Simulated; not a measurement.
# How long does CCSD(T) take for C2H4B?

C2H4B has 7 atoms, and is taken here with a charge of +1 and with spin multiplicity 1. A run at the CCSD(T)/def2-TZVPP level (149 basis functions) finished in 11 s, on 2 threads of an Arm Neoverse V1.

Neighbour distances: C–C 1.46 Å, B–C 1.46 Å, C–H 1.09 to 1.24 Å, B–H 1.17 Å. Single points, computed with an electronic-structure code. Settings: def2-TZVPP (149 functions). Each run used 2 threads of an Arm Neoverse V1.

| Method | Energy (hartree) | Correlation energy (hartree) | HOMO–LUMO gap (eV) | Wall time | Notes |
| --- | --- | --- | --- | --- | --- |
| PBE-D4 | −102.92230 | – | – | 1.1 s |  |
| r²SCAN-D4 | −103.00289 | – | – | 2.1 s |  |
| B3LYP-D4 | −103.07882 | – | – | 1.5 s |  |
| PBE0-D4 | −102.93616 | – | 7.52 | 1.5 s |  |
| ωB97M-V | −103.01531 | – | – | 4.3 s |  |
| CCSD(T) | −102.81887 | −0.45119 | – | 11 s | 3 frozen orbitals |

At the same numerical settings on the same kind of machine, r²SCAN-D4 took about 1.9 times as long as PBE-D4, ωB97M-V about 3.9 times and CCSD(T) about 9.6 times.

The CCSD(T) run was launched with `dft run in.yaml --threads 2 --pin off --events-out ev --progress --plain --max-ram 4352MiB`.

Each time is the wall time of a single run on a shared host, where other jobs can slow it. The times of the program are those of a development build of December 2026. Unless noted, its times include a search for a lower state from other starts. Results belong to these settings; their convergence is not shown here.
